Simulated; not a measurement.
What PBEsol and r²SCAN cost for Li2Mg

The system is a crystal of composition Li2Mg. A relaxation of cell and atoms at the r²SCAN level (6 atoms, 6×6×6 k mesh) finished in 26 s, on 1 thread of an Arm Neoverse V2. Every run below took under a minute.

Starting cell: 6 atoms, space group Fd-3m, edges of 4.855 Å, angles of 60°, 13.48 Å³ per atom. Relaxation of cell and atoms, run with an electronic-structure code. Settings: plane waves to 500 eV with PAW; a 6×6×6 k mesh; no spin polarisation. r²SCAN took 26 s on 1 thread of an Arm Neoverse V2. Result: relaxed volume 20.05 Å³/atom, no gap.

Starting cell: 6 atoms, space group Fd-3m, edges of 5.494 Å, angles of 60°, 19.54 Å³ per atom. Relaxation of cell and atoms, computed with an electronic-structure code. Settings: plane waves to 420 eV with PAW; an 8×8×8 k mesh; no spin polarisation. PBEsol took 21 s on 1 thread of an Arm Neoverse N1. Result: relaxed volume 19.66 Å³/atom, no gap.

The r²SCAN run was launched with:
    dft run input.yaml --threads 1 --pin off --max-ram 2560MiB --backend cpu --events-out ev --progress --plain --runs-dir out

Times are wall-clock times, each measured once on a host shared with other jobs, which makes it rough. The program was a development build of December 2026, and later builds may differ in speed. Results belong to these settings; their convergence is not shown here.
